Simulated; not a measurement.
# GaAlN2: results and run times by method

The system is a crystal of composition GaAlN2. A run at the r²SCAN level (16 atoms, 4×4×6 k mesh) took 52 s, on 1 thread of an Intel Xeon at 2.3 GHz. Every run below took under five minutes.

Cell: 16 atoms, space group Pna2_1, edges of 5.495, 6.340 and 5.142 Å, angles of 90°, 11.19 Å³ per atom. Single points, run with an electronic-structure code. Settings: a 4×4×6 k mesh; no spin polarisation. Each run used 1 thread of an Intel Xeon at 2.3 GHz.
- PBE (plane waves to 420 eV with PAW; started from an earlier run; also bands on a path): 2.6 min; gap 2.86 eV
- r²SCAN (plane waves to 500 eV with PAW; also forces and stress): 52 s; gap 3.37 eV, pressure −5.4 GPa, largest force 0.082 eV/Å

No cost ratio is given, since the runs differ in settings.

The r²SCAN run was launched with `dft run input.yaml --threads 1 --pin off --max-ram 2304MiB --backend cpu --events-out ev --progress --plain --runs-dir out`.

Each time is the wall time of a single run on a host shared with other jobs, which makes it rough. The program was a development build of December 2026, and later builds may differ in speed. Gaps are read on the k mesh, which can miss the band edges. The results hold for the settings shown, and need not be converged.
